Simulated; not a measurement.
# Timings for Ag2HgSnSe4: PBE and r²SCAN

The system is a crystal of composition Ag2HgSnSe4. A run at the r²SCAN level (8 atoms, 6×6×6 k mesh) took 54 s, on 2 threads of an Arm Neoverse V2.

Cell: 8 atoms, space group I-4, edges of 7.410 Å, angles of 131.1°, 131.1° and 71.6°, 28.24 Å³ per atom. Single points with forces and stress, computed with an electronic-structure code. Settings: a 6×6×6 k mesh; no spin polarisation. Each run used 2 threads of an Arm Neoverse V2.
- PBE (plane waves to 420 eV with PAW; also bands on a path): 36 s; gap 0.06 eV, pressure 1.7 GPa, largest force 0.217 eV/Å
- r²SCAN (plane waves to 500 eV with PAW): 54 s; gap 0.01 eV, pressure 0.0 GPa, largest force 0.003 eV/Å

No cost ratio is given, since the runs differ in settings.

Starting cell: 8 atoms, space group I-4, edges of 7.359 Å, angles of 131.5°, 131.5° and 71°, 27.36 Å³ per atom. Relaxation of cell and atoms, computed with an electronic-structure code. Settings: plane waves to 500 eV with PAW; a 6×6×6 k mesh; no spin polarisation. r²SCAN+rVV10 took 2.8 min on 4 threads of an Arm Neoverse V2. Result: relaxed volume 27.72 Å³/atom, gap 0.02 eV.

The r²SCAN run was launched with `dft run input.yaml --threads 2 --pin off --max-ram 3686MiB --backend cpu --events-out ev --progress --plain --runs-dir out`.

Times are wall-clock times, each measured once on a shared host, where other jobs can slow it. The program was a development build of December 2026, and later builds may differ in speed. Gaps are read on the k mesh, which can miss the band edges. Results belong to these settings; their convergence is not shown here.
